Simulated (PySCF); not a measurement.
# What PBE0 and B3LYP cost for C5H9BO2

C5H9BO2 (SMILES C=C(C)C(=C)B(O)O) has 17 atoms, and is taken here as neutral and with spin multiplicity 1. An NMR calculation at the B3LYP/pcSseg-1 level (181 basis functions) finished in 42 s in PySCF, on 1 thread of an Arm Neoverse N1. Every run below took under a minute.

Neighbour distances include: B–O 1.36 to 1.37 Å, C–C 1.35 to 1.50 Å, B–C 1.58 Å, O–H 0.96 Å. NMR calculations, computed with PySCF 2.14.0 (with in-house routines). Settings: pcSseg-1 (181 functions); density fitting. Each run used 1 thread of an Arm Neoverse N1.
- B3LYP: 42 s; mean C shielding 61.9 ppm, mean H shielding 27.36 ppm, HOMO–LUMO gap 5.35 eV
- PBE0 (continuum solvent, chloroform): 45 s; mean C shielding 67.0 ppm, mean H shielding 26.97 ppm, HOMO–LUMO gap 5.77 eV

No cost ratio is given, since the runs differ in settings.

Times are wall-clock times, each measured once on a shared host, where other jobs can slow it. The results hold for the settings shown, and need not be converged.
